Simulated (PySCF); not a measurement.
# How long does B3LYP take for C3H10Si2?

C3H10Si2 (SMILES C=C[SiH](C)[SiH3]) has 15 atoms, and is taken here as neutral and with spin multiplicity 1. An NMR calculation at the B3LYP/pcSseg-1 level (149 basis functions) finished in 6.4 s in PySCF, on 1 thread of an AMD EPYC 9R45 (Zen 5). Every run below took under a minute.

Neighbour distances include: Si–Si 2.35 Å, Si–C 1.87 to 1.88 Å, C–C 1.34 Å, Si–H 1.50 Å. NMR calculations, run with PySCF 2.14.0 (with in-house routines). Settings: pcSseg-1 (149 functions); density fitting.

| Method | Mean C shielding (ppm) | Mean H shielding (ppm) | HOMO–LUMO gap (eV) | Wall time | Hardware |
| --- | --- | --- | --- | --- | --- |
| B97-D | 89.4 | 28.02 | 4.97 | 11 s | 1 thread, AMD EPYC 9R45 (Zen 5) |
| PBE | 86.8 | 27.71 | 4.89 | 11 s | 1 thread, AMD EPYC 9R45 (Zen 5) |
| B3LYP | 84.9 | 28.00 | 6.52 | 6.4 s | 1 thread, AMD EPYC 9R45 (Zen 5) |
| PBE0 | 90.1 | 27.81 | 6.92 | 13 s | 1 thread, Arm Neoverse V1 |

With matching settings and hardware, B3LYP took about 0.58 times as long as PBE. A ratio under one can come from fewer iterations or a quieter host. No ratio to PBE is drawn for PBE0, since the runs differ in hardware.

Each time is the wall time of a single run on a host shared with other jobs, which makes it rough. The results hold for the settings shown, and need not be converged.
